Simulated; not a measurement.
# P: results and run times by method

The system is a periodic cell of composition P. A run at the r²SCAN level (24 atoms, 6×3×3 k mesh) took 43 s, on 4 threads of an Intel Xeon Platinum 8488C (Sapphire Rapids). Every run below took under a minute.

Cell: 24 atoms, space group P-1, edges of 5.503, 10.884 and 11.024 Å, angles of 94.7°, 99.8° and 100.6°, 26.47 Å³ per atom. Single points with forces, stress, populations and field gradients, run with an electronic-structure code. Settings: a 6×3×3 k mesh; no spin polarisation. Each run used 4 threads of an Intel Xeon Platinum 8488C (Sapphire Rapids).

| Method | Basis | Gap (eV) | Pressure (GPa) | Largest force (eV/Å) | Wall time | Notes |
| --- | --- | --- | --- | --- | --- | --- |
| LDA | PAW, 420 eV | 2.81 | −1.9 | 0.200 | 28 s | also fields on a grid |
| PBEsol | PAW, 420 eV | 2.86 | −0.7 | 0.091 | 27 s |  |
| r²SCAN | PAW, 500 eV | 3.21 | −0.7 | 0.486 | 43 s |  |

No ratio to LDA is drawn for r²SCAN, since the runs differ in settings.

The r²SCAN run was launched with `dft run input.yaml --threads 4 --pin off --max-ram 8192MiB --backend cpu --events-out ev --progress --plain --runs-dir out`.

Times are wall-clock times, each measured once on a host shared with other jobs, which makes it rough. The times of the program are those of a development build of December 2026. Gaps are read on the k mesh, which can miss the band edges. The results hold for the settings shown, and need not be converged.
